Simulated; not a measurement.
The cost of calculations on C3H9FSi

C3H9FSi has 14 atoms, and is taken here with a charge of +1 and with spin multiplicity 2. A run at the MP2/aug-cc-pVDZ level (200 basis functions) took 11 s, on 4 threads of an AMD EPYC 9R45 (Zen 5). Every run below took under a minute.

Neighbour distances include: Si–F 1.61 Å, Si–C 1.86 Å, C–C 1.53 Å, Si–H 1.49 Å. Single points, run with an electronic-structure code. Hardware for each run: 4 threads of an AMD EPYC 9R45 (Zen 5).

Method   Basis                        Energy (hartree)  Correlation energy (hartree)  Wall time  Notes
ωB97X-V  def2-mTZVPP (153 functions)  −508.74056        –                             11 s       unrestricted; no search from other starts
MP2      aug-cc-pVDZ (200 functions)  −507.68814        −0.74232                      11 s       9 frozen orbitals; restricted open-shell; also forces

No ratio is drawn from the two times, since the runs differ in settings.

The MP2/aug-cc-pVDZ run was launched with:
    dft run in.yaml --threads 4 --pin off --events-out ev --progress --plain --max-ram 10444MiB

Times are wall-clock times, each measured once on a host shared with other jobs, which makes it rough. The times of the program are those of a development build of December 2026. Unless noted, its times include a search for a lower state from other starts. Results belong to these settings; their convergence is not shown here.
